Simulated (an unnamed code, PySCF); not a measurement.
# Timings for C3H10BNSi: r²SCAN and more

C3H10BNSi (SMILES BC1CCN[SiH2]1) has 16 atoms, and is taken here as neutral and with spin multiplicity 1. A TDDFT calculation at the CAM-B3LYP/def2-SVPD level (204 basis functions) finished in PySCF.

Neighbour distances include: Si–N 1.71 Å, Si–C 1.93 Å, C–N 1.45 Å, C–C 1.52 to 1.53 Å. Single points, run with the unnamed code. Each run used 4 threads of an Arm Neoverse V1.
- r²SCAN-D4 (def2-SVP, 138 functions; no search from other starts): 1.8 s; energy −489.03657 hartree
- HF (STO-3G, 44 functions): 0.16 s; energy −481.78902 hartree

No cost ratio is given, since the runs differ in settings.

Another geometry was used too. Neighbour distances include: Si–N 1.73 Å, Si–C 1.94 Å, C–N 1.45 Å, C–C 1.53 Å. TDDFT calculation with polarisability, computed with PySCF 2.14.0 (with in-house routines). Settings: def2-SVPD (204 functions); density fitting; continuum solvent, chloroform; CAM-B3LYP (6 singlets). Result: lowest singlet excitation 5.54 eV, HOMO–LUMO gap 8.28 eV.

The r²SCAN-D4/def2-SVP run was launched with `dft run input.yaml --threads 4 --pin off --max-ram 7830MiB --events-out events.jsonl --progress --plain --runs-dir runs`.

Each time is the wall time of a single run on a shared host, where other jobs can slow it. The unnamed code was a development build of December 2026, and later builds may differ in speed. Unless noted, its times include a search for a lower state from other starts. The results hold for the settings shown, and need not be converged.
